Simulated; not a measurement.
# How long does CCSD(T) take for CH5AlN?

CH5AlN has 8 atoms, and is taken here with a charge of −1 and with spin multiplicity 1. A run at the CCSD(T)/def2-TZVPPD level (207 basis functions) needed 74 s, on 2 threads of an Arm Neoverse V1.

Neighbour distances: Al–C 1.87 Å, C–N 1.55 Å, Al–H 1.63 to 1.68 Å, N–H 1.02 to 1.05 Å. Single points, run with an electronic-structure code. Settings: def2-TZVPPD (207 functions). Each run used 2 threads of an Arm Neoverse V1.
- PBE-D4: 4.1 s; energy −337.93806 hartree
- r²SCAN-D4: 6.0 s; energy −338.10375 hartree
- B3LYP-D4: 4.1 s; energy −338.22759 hartree
- PBE0-D4: 3.5 s; energy −337.95819 hartree, HOMO–LUMO gap 2.47 eV
- ωB97M-V: 15 s; energy −338.11633 hartree
- CCSD(T) (7 frozen orbitals): 74 s; energy −337.55750 hartree, correlation energy −0.56815 hartree

On like hardware and at like settings, r²SCAN-D4 took about 1.5 times as long as PBE-D4, ωB97M-V about 3.6 times and CCSD(T) about 18 times. The highest filled level lies above zero in at least one run, where the extra charge is then held only by the finite basis.

The CCSD(T) run was launched with `dft run in.yaml --threads 2 --pin off --events-out ev --progress --plain --max-ram 4352MiB`.

Times are wall-clock times, each measured once on a host shared with other jobs, which makes it rough. The times of the program are those of a development build of December 2026. Unless noted, its times include a search for a lower state from other starts. Results belong to these settings; their convergence is not shown here.
